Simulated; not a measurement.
# CH2AlGe: results and run times by method

CH2AlGe (SMILES [CH2]1[Al][Ge]1) has 5 atoms, and is taken here as neutral and with spin multiplicity 2. A run at the r²SCAN-D4/def2-SVP level (74 basis functions) finished in 9.6 s, on 1 thread of an Arm Neoverse V2. Every run below took under ten seconds.

Neighbour distances: Al–Ge 2.55 Å, Ge–C 2.09 Å, Al–C 1.99 Å, C–H 1.10 Å. Single points, computed with an electronic-structure code. Settings: unrestricted. Each one ran with 1 thread of an Arm Neoverse V2.

| Method | Basis | Energy (hartree) | Wall time | Notes |
| --- | --- | --- | --- | --- |
| r²SCAN-D4 | def2-SVP (74 functions) | −2358.21777 | 9.6 s | no search from other starts |
| HF | STO-3G (34 functions) | −2329.17646 | 2.5 s |  |

No cost ratio is given, since the runs differ in settings. ⟨S²⟩ of the unrestricted determinant reaches 1.38, against 0.75 for a pure spin state.

The r²SCAN-D4/def2-SVP run was launched with `dft run input.yaml --threads 1 --pin off --max-ram 2610MiB --events-out events.jsonl --progress --plain --runs-dir runs`.

Times are wall-clock times, each measured once on a host shared with other jobs, which makes it rough. The program was a development build of December 2026, and later builds may differ in speed. Unless noted, its times include a search for a lower state from other starts. Results belong to these settings; their convergence is not shown here.
